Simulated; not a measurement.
# Timings for Y31BN32: PBEsol and HSE06

The system is a supercell of composition Y31BN32 with a charge of +1 per cell. A run at the HSE06 level (64 atoms, 1×1×1 shifted k mesh) took 47 s, on one NVIDIA GB300 GPU and 8 threads of an Arm Neoverse V2. Every run below took under a minute.

Cell: 64 atoms, edges of 9.713 Å, angles of 90°, 14.32 Å³ per atom. Single point with forces, populations and analysis of states, run with an electronic-structure code. Settings: plane waves to 420 eV with PAW; a 1×1×1 shifted k mesh; spin-polarised; symmetry off. HSE06 took 47 s on one NVIDIA GB300 GPU and 8 threads of an Arm Neoverse V2. Result: gap 1.04 eV, largest force 0.678 eV/Å, net moment 1.00 μB.

At one k point in this cell, the results of HSE06 may be off. The forces show that the atoms are well away from equilibrium.

Starting cell: 64 atoms, edges of 9.713 Å, angles of 90°, 14.32 Å³ per atom. Its atoms' positions may differ from those above. Relaxation of the atoms, run with an electronic-structure code. Further output: populations. Settings: plane waves to 420 eV with PAW; a 1×1×1 shifted k mesh; spin-polarised; symmetry off. PBEsol took 26 s on one NVIDIA GB300 GPU and 8 threads of an Arm Neoverse V2. Result: gap 0.20 eV, net moment 1.00 μB.

The HSE06 run was launched with `dft run in.yaml --threads 8 --pin off --max-ram 118750MiB --runs-dir r --events-out ev --progress --plain --backend cuda --devices 0,`.

Times are wall-clock times, each measured once on a shared host, where other jobs can slow it. Other jobs may have used the GPU too. The times of the program are those of a development build of December 2026. With spin, its times can include a search for a lower state. Gaps lie between the cell's highest filled and lowest empty level on the k mesh. Some runs may not have reached the lowest state. The results hold for the settings shown, and need not be converged.
